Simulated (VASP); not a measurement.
# The cost of calculations on ReInGeH

The system is a crystal of composition ReInGeH. A run at the PBE0 level (4 atoms, 3×3×3 k mesh) needed 35 min in VASP, with 1 MPI rank on an Intel Xeon.

Starting cell: 4 atoms, space group P3m1, edges of 4.007, 4.007 and 4.633 Å, angles of 90°, 90° and 60°, 16.10 Å³ per atom. Relaxation of cell and atoms, run with VASP 6.6.1. Settings: plane waves to 600 eV with PAW (Ge_d, H, In_d, Re); a 5×5×4 k mesh; no spin polarisation. PBE took 22 min with 1 MPI rank on an AMD EPYC (Zen 5). Result: relaxed volume 14.88 Å³/atom, no gap.

The cell is the same as at the start above. Single point with forces and stress, run with VASP 6.6.1. Settings: plane waves to 520 eV with PAW (Ge_d, H, In_d, Re); a 3×3×3 k mesh; no spin polarisation. PBE0 took 35 min with 1 MPI rank on an Intel Xeon. Result: no gap, pressure 0.9 GPa, largest force 4.124 eV/Å.

The forces show that the atoms are well away from equilibrium. The time of PBE0 includes a first step with PBE, which took 14 s.

Each step of the PBE0 run was launched with `mpirun -np 1 vasp_std > vasp.out`.

Each time is the wall time of a single run on a host shared with other jobs, which makes it rough. The 3×3×3 mesh is coarse, and a denser one would cost more. The results hold for the settings shown, and need not be converged.
